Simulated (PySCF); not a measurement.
The cost of calculations on C3H11B2NO

C3H11B2NO (SMILES CNBCBOC) has 18 atoms, and is taken here as neutral and with spin multiplicity 1. An NMR calculation at the HSE06/pcSseg-1 level (174 basis functions) took 58 s in PySCF, on 1 thread of an Arm Neoverse N1. Every run below took under a minute.

Neighbour distances include: C–O 1.41 Å, C–N 1.44 Å, B–O 1.33 Å, B–N 1.38 Å. NMR calculations, computed with PySCF 2.14.0 (with in-house routines). Settings: pcSseg-1 (174 functions); density fitting. Hardware for each run: 1 thread of an Arm Neoverse N1.

Method  Mean C shielding (ppm)  Mean H shielding (ppm)  HOMO–LUMO gap (eV)  Wall time
HSE06   147.2                   28.30                   6.67                58 s
PBE0    147.9                   28.29                   7.45                31 s

No cost ratio is given, because of possibly different loads on the hosts.

Times are wall-clock times, each measured once on a shared host, where other jobs can slow it. The results hold for the settings shown, and need not be converged.
